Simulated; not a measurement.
# How long does r²SCAN take for BSi3H9S?

BSi3H9S (SMILES B[SiH2][SiH2][SiH2]S) has 14 atoms, and is taken here as neutral and with spin multiplicity 1. A run at the r²SCAN-D4/def2-SVP level (131 basis functions) finished in 1.5 s, on 2 threads of an Intel Xeon 6975P-C (Granite Rapids). Every run below took under ten seconds.

Neighbour distances include: Si–S 2.17 Å, Si–Si 2.31 to 2.35 Å, B–Si 1.94 Å, S–H 1.32 Å. Single points, run with an electronic-structure code. Each one ran with 2 threads of an Intel Xeon 6975P-C (Granite Rapids).

| Method | Basis | Energy (hartree) | HOMO–LUMO gap (eV) | Wall time | Notes |
| --- | --- | --- | --- | --- | --- |
| r²SCAN-D4 | def2-SVP (131 functions) | −1296.35918 | 2.74 | 1.5 s | no search from other starts |
| HF | STO-3G (50 functions) | −1279.61652 | – | 0.20 s |  |

No cost ratio is given, since the runs differ in settings.

The r²SCAN-D4/def2-SVP run was launched with `dft run input.yaml --threads 2 --pin off --max-ram 5220MiB --events-out events.jsonl --progress --plain --runs-dir runs`.

Times are wall-clock times, each measured once on a host shared with other jobs, which makes it rough. The program was a development build of December 2026, and later builds may differ in speed. Unless noted, its times include a search for a lower state from other starts. Results belong to these settings; their convergence is not shown here.
